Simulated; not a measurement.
# The cost of calculations on CH3BFN

CH3BFN has 7 atoms, and is taken here with a charge of +1 and with spin multiplicity 2. A run at the CCSD(T)/def2-TZVPP level (166 basis functions) finished in 2.6 min, on 2 threads of an Arm Neoverse V1. Every run below took under five minutes.

Neighbour distances include: B–F 1.34 Å, C–N 1.24 Å, B–N 1.37 Å, C–H 1.10 Å. Single points, computed with an electronic-structure code. Settings: unrestricted. Each run used 2 threads of an Arm Neoverse V1.

| Method | Basis | Energy (hartree) | Correlation energy (hartree) | Wall time | Notes |
| --- | --- | --- | --- | --- | --- |
| PBE-D4 | def2-TZVPP (166 functions) | −218.87891 | – | 3.4 s |  |
| r²SCAN-D4 | def2-TZVPP (166 functions) | −219.01831 | – | 8.0 s |  |
| B3LYP-D4 | def2-TZVPP (166 functions) | −219.14119 | – | 3.4 s |  |
| PBE0-D4 | def2-TZVPP (166 functions) | −218.88415 | – | 3.7 s |  |
| ωB97M-V | def2-TZVPP (166 functions) | −219.05088 | – | 12 s |  |
| B2PLYP | def2-TZVPP (166 functions) | −218.97224 | – | 6.0 s | 4 frozen orbitals |
| MP2 | def2-QZVPP (318 functions) | −218.71381 | −0.69348 | 27 s | 4 frozen orbitals |
| RPA@PBE | def2-TZVP (142 functions) | −219.00971 | −1.06667 | 25 s | 4 frozen orbitals |
| CCSD(T) | def2-TZVPP (166 functions) | −218.71286 | −0.70247 | 2.6 min | 4 frozen orbitals |

No ratio to PBE-D4/def2-TZVPP is drawn for the higher levels, because of different settings or searches for a lower state.

The CCSD(T)/def2-TZVPP run was launched with `dft run in.yaml --threads 2 --pin off --events-out ev --progress --plain --max-ram 4352MiB`.

Each time is the wall time of a single run on a shared host, where other jobs can slow it. The program was a development build of December 2026, and later builds may differ in speed. Unless noted, its times include a search for a lower state from other starts. Results belong to these settings; their convergence is not shown here.
